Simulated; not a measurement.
# Timings for RuSi6: PBE, MP2 and more

RuSi6 has 7 atoms, and is taken here with a charge of −1 and with spin multiplicity 2. A run at the MP2/def2-TZVPD level (298 basis functions) took 36 s, on 4 threads of an Arm Neoverse V1, building on an earlier run. Every run below took under a minute.

Neighbour distances: Ru–Si 2.22 to 2.32 Å, Si–Si 2.28 to 2.58 Å. Single points, run with an electronic-structure code. Settings: def2-TZVPD (298 functions); unrestricted; no search from other starts; core potential; started from an earlier run. Hardware for each run: 4 threads of an Arm Neoverse V1.
- LDA: 7.5 s; energy −1825.01812 hartree
- PBE-D4 (also forces): 16 s; energy −1831.21675 hartree
- r²SCAN-D4: 43 s; energy −1831.89951 hartree
- PBE0-D4: 48 s; energy −1831.28052 hartree
- MP2 (30 frozen orbitals): 36 s; energy −1828.89393 hartree, correlation energy −1.23500 hartree

No ratio to PBE-D4 is drawn for r²SCAN-D4, PBE0-D4 or MP2, since the runs differ in settings. ⟨S²⟩ of the unrestricted determinant reaches 2.37, against 0.75 for a pure spin state.

The MP2 run was launched with `dft run in.yaml --threads 4 --pin off --events-out ev --progress --plain --max-ram 4787MiB`.

Each time is the wall time of a single run on a host shared with other jobs, which makes it rough. The times of the program are those of a development build of December 2026. The results hold for the settings shown, and need not be converged.
